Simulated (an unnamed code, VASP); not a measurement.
# B8N8 at 3 levels of theory: results, times and hardware

The system is a slab of composition B8N8. A run at the HSE06 level (16 atoms, 4×3×1 k mesh) needed 14 min in VASP, with 1 MPI rank on an AMD EPYC 9R45 (Zen 5).

Cell: 16 atoms, edges of 2.550, 3.606 and 21.924 Å, angles of 90°. Single points with forces and stress, computed with VASP 6.6.1. Settings: plane waves to 520 eV with PAW (B, N); no spin polarisation.
- PBEsol (6×4×1 mesh): 4.3 min with 1 MPI rank on an Intel Xeon Platinum 8488C (Sapphire Rapids); gap 2.38 eV, largest force 0.046 eV/Å
- HSE06 (4×3×1 mesh; PRECFOCK = Fast): 14 min with 1 MPI rank on an AMD EPYC 9R45 (Zen 5); gap 3.89 eV, largest force 0.162 eV/Å

No cost ratio is given, since the runs differ in hardware and settings. The time of HSE06 includes a first step with PBE, which took 71 s. A busy host probably lengthened the run of PBEsol.

Another structure of this composition, at the start: 16 atoms, edges of 4.206, 4.406 and 17.815 Å, angles of 90°. Relaxation of the atoms, computed with the unnamed code. Settings: plane waves to 500 eV with PAW (an earlier set); a 6×6×1 k mesh; no spin polarisation; r²SCAN. Result: gap 4.56 eV.

Each step of the HSE06 run was launched with `mpirun -np 1 vasp_std > vasp.out`.

Times are wall-clock times, each measured once on a shared host, where other jobs can slow it. Gaps lie between the cell's highest filled and lowest empty level on the k mesh. The results hold for the settings shown, and need not be converged.
